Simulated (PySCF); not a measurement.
# Timings for C2H3F3Si: PBE, B3LYP and more

C2H3F3Si (SMILES FC=C[SiH](F)F) has 9 atoms, and is taken here as neutral and with spin multiplicity 1. An NMR calculation at the B3LYP/pcSseg-2 level (265 basis functions) needed 33 s in PySCF, on 1 thread of an Arm Neoverse V1. Every run below took under a minute.

Neighbour distances include: Si–F 1.61 to 1.62 Å, Si–C 1.83 Å, C–F 1.32 Å, C–C 1.33 Å. NMR calculations, run with PySCF 2.14.0 (with in-house routines). Settings: pcSseg-2 (265 functions); density fitting. Each one ran with 1 thread of an Arm Neoverse V1.
- KT3: 45 s; mean C shielding 51.5 ppm, mean H shielding 25.57 ppm, HOMO–LUMO gap 5.32 eV
- PBE: 41 s; mean C shielding 39.8 ppm, mean H shielding 25.22 ppm, HOMO–LUMO gap 5.24 eV
- B3LYP: 33 s; mean C shielding 38.3 ppm, mean H shielding 25.56 ppm, HOMO–LUMO gap 6.98 eV
- LC-ωPBE: 50 s; mean C shielding 41.8 ppm, mean H shielding 25.46 ppm, HOMO–LUMO gap 12.48 eV
- PBE0: 31 s; mean C shielding 43.5 ppm, mean H shielding 25.39 ppm, HOMO–LUMO gap 7.45 eV

At the same numerical settings on the same kind of machine, PBE0 took about 0.75 times as long as PBE. A ratio under one can come from fewer iterations or a quieter host.

Times are wall-clock times, each measured once on a shared host, where other jobs can slow it. The results hold for the settings shown, and need not be converged.
